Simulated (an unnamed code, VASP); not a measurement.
# Cs8TiSn7I24: PBEsol and HSE06

The system is a supercell of composition Cs8TiSn7I24. A run at the HSE06 level (40 atoms, 1×1×1 shifted k mesh) finished in 33 s in the unnamed code, on one NVIDIA GB200 GPU and 8 threads of an Arm Neoverse V2.

Cell: 40 atoms, edges of 12.314 Å, angles of 90°, 46.69 Å³ per atom. Single point with forces, populations and analysis of states, run with the unnamed code. Settings: plane waves to 420 eV with PAW; a 1×1×1 shifted k mesh; no spin polarisation; symmetry off. HSE06 took 33 s on one NVIDIA GB200 GPU and 8 threads of an Arm Neoverse V2. Result: gap 1.57 eV, largest force 0.246 eV/Å.

Cell: 40 atoms, edges of 12.314 Å, angles of 90°, 46.69 Å³ per atom. Its atoms' positions may differ from those above. Single point with forces and stress, computed with VASP 6.6.1. Settings: plane waves to 400 eV with PAW (Cs_sv, I, Sn_d, Ti_sv); a 1×1×1 shifted k mesh; no spin polarisation; symmetry off; PBEsol. Result: pressure −0.1 GPa, largest force 0.102 eV/Å.

The HSE06 run was launched with `dft run in.yaml --threads 8 --pin off --max-ram 118750MiB --runs-dir r --events-out ev --progress --plain --backend cuda --devices 0, --max-vram 170GiB`.

Times are wall-clock times, each measured once on a host shared with other jobs, which makes it rough. Other jobs may have used the GPU too. The times of the unnamed code are those of a development build of December 2026. Gaps lie between the cell's highest filled and lowest empty level on the k mesh. Results belong to these settings; their convergence is not shown here.
